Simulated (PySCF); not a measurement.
# The cost of calculations on C7H12O

C7H12O (SMILES CCC12CCCC1O2) has 20 atoms, and is taken here as neutral and with spin multiplicity 1. An NMR calculation at the PBE0/pcSseg-1 level (196 basis functions) needed 31 s in PySCF, on 1 thread of an Arm Neoverse V1.

Neighbour distances: C–O 1.40 to 1.41 Å, C–C 1.47 to 1.54 Å, C–H 1.08 to 1.09 Å. NMR calculations, computed with PySCF 2.14.0 (with in-house routines). Settings: density fitting. Hardware for each run: 1 thread of an Arm Neoverse V1.
- HSE06 (def2-SVP, 172 functions): 45 s; mean C shielding 161.2 ppm, mean H shielding 30.36 ppm, HOMO–LUMO gap 8.30 eV
- PBE0 (pcSseg-1, 196 functions; also field gradients): 31 s; mean C shielding 150.7 ppm, mean H shielding 30.12 ppm, HOMO–LUMO gap 8.82 eV

No cost ratio is given, since the runs differ in settings.

Times are wall-clock times, each measured once on a shared host, where other jobs can slow it. The results hold for the settings shown, and need not be converged.
